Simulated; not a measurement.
Timings for LaFe12B6: PBE and r²SCAN

The system is a crystal of composition LaFe12B6. A run at the r²SCAN level (19 atoms, 6×6×6 k mesh) needed 8.4 min, on 4 threads of an Arm Neoverse N1. Every run below took under ten minutes.

Cell: 19 atoms, space group R-3m, edges of 6.076 Å, angles of 104.3°, 10.48 Å³ per atom. Single points with forces, stress, Bader charges, populations and fields on a grid, run with an electronic-structure code. Settings: plane waves to 500 eV with PAW; a 6×6×6 k mesh; spin-polarised. Each run used 4 threads of an Arm Neoverse N1.

Method  Gap (eV)  Pressure (GPa)  Largest force (eV/Å)  Net moment (μB)  Wall time
PBE     none      0.2             0.181                 18.28            5.6 min
r²SCAN  none      4.5             0.655                 24.60            8.4 min

No ratio is drawn from the two times, since the runs differ in settings.

The r²SCAN run was launched with:
    dft run input.yaml --threads 4 --pin off --max-ram 8192MiB --backend cpu --events-out ev --progress --plain --runs-dir out

Times are wall-clock times, each measured once on a shared host, where other jobs can slow it. The times of the program are those of a development build of December 2026. With spin, its times can include a search for a lower state. Results belong to these settings; their convergence is not shown here.
